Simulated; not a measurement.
# Sn4Ge3 at 2 levels of theory: results, times and hardware

The system is a crystal of composition Sn4Ge3. A run at the r²SCAN level (7 atoms, 12×12×12 k mesh) needed 69 s, on 1 thread of an AMD EPYC 9R45 (Zen 5).

Cell: 7 atoms, space group R-3m, edges of 12.125 Å, angles of 19.7°, 25.20 Å³ per atom. Single points with forces and stress, run with an electronic-structure code. Settings: a 12×12×12 k mesh; no spin polarisation. Each one ran with 1 thread of an AMD EPYC 9R45 (Zen 5).
- PBE (plane waves to 420 eV with PAW; also bands on a path, DOS, Bader charges, populations and fields on a grid): 2.7 min; no gap, pressure 0.0 GPa, largest force 0.009 eV/Å
- r²SCAN (plane waves to 500 eV with PAW): 69 s; no gap, pressure −2.0 GPa, largest force 0.091 eV/Å

No cost ratio is given, since the runs differ in settings.

The r²SCAN run was launched with `dft run input.yaml --threads 1 --pin off --max-ram 2560MiB --backend cpu --events-out ev --progress --plain --runs-dir out`.

Times are wall-clock times, each measured once on a host shared with other jobs, which makes it rough. The times of the program are those of a development build of December 2026. The results hold for the settings shown, and need not be converged.
